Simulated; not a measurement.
# MgAlPNH2 at 2 levels of theory: results, times and hardware

MgAlPNH2 (SMILES [MgH][AlH][N+]#P) has 6 atoms, and is taken here with a charge of +1 and with spin multiplicity 1. A run at the r²SCAN-D4/def2-SVP level (78 basis functions) needed 8.1 s, on 1 thread of an AMD EPYC (Zen 3).

Neighbour distances include: Mg–Al 2.54 Å, P–N 1.52 Å, Al–N 1.82 Å, Al–H 1.57 Å. Single points, computed with an electronic-structure code. Each one ran with 1 thread of an AMD EPYC (Zen 3).

| Method | Basis | Energy (hartree) | Wall time | Notes |
| --- | --- | --- | --- | --- |
| r²SCAN-D4 | def2-SVP (78 functions) | −839.12843 | 8.1 s | no search from other starts |
| HF | STO-3G (34 functions) | −827.75715 | 1.1 s |  |

No ratio is drawn from the two times, since the runs differ in settings. A busy host probably lengthened the run of r²SCAN-D4/def2-SVP.

The r²SCAN-D4/def2-SVP run was launched with `dft run input.yaml --threads 1 --pin off --max-ram 2610MiB --events-out events.jsonl --progress --plain --runs-dir runs`.

Each time is the wall time of a single run on a host shared with other jobs, which makes it rough. The program was a development build of December 2026, and later builds may differ in speed. Unless noted, its times include a search for a lower state from other starts. Results belong to these settings; their convergence is not shown here.
